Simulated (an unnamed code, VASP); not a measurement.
# CsCaH3 at 2 levels of theory: results, times and hardware

The system is a crystal of composition CsCaH3. A relaxation of cell and atoms at the r²SCAN+rVV10 level (10 atoms, 4×4×4 k mesh) needed 36 min in VASP, with 1 MPI rank on an AMD EPYC (Zen 4).

Starting cell: 10 atoms, space group Pm-3m, edges of 6.423 Å, angles of 60°, 18.73 Å³ per atom. Relaxation of cell and atoms, run with VASP 6.6.1. Settings: plane waves to 550 eV with PAW (Ca_sv, Cs_sv, H); a 4×4×4 k mesh; no spin polarisation. r²SCAN+rVV10 took 36 min with 1 MPI rank on an AMD EPYC (Zen 4). Result: relaxed volume 19.23 Å³/atom, gap 3.57 eV.

The time of r²SCAN+rVV10 includes a first relaxation with PBE, which took 7.9 min.

Starting cell: 10 atoms, space group Fm-3m, edges of 6.535 Å, angles of 60°, 19.74 Å³ per atom. Relaxation of cell and atoms, computed with the unnamed code. Settings: plane waves to 420 eV with PAW; a 4×4×4 k mesh; no spin polarisation; PBEsol. Result: relaxed volume 18.73 Å³/atom, gap 2.88 eV.

Each step of the r²SCAN+rVV10 run was launched with `mpirun -np 1 vasp_std > vasp.out`.

Each time is the wall time of a single run on a shared host, where other jobs can slow it. The unnamed code was a development build of December 2026. Gaps are read on the k mesh, which can miss the band edges. The results hold for the settings shown, and need not be converged.
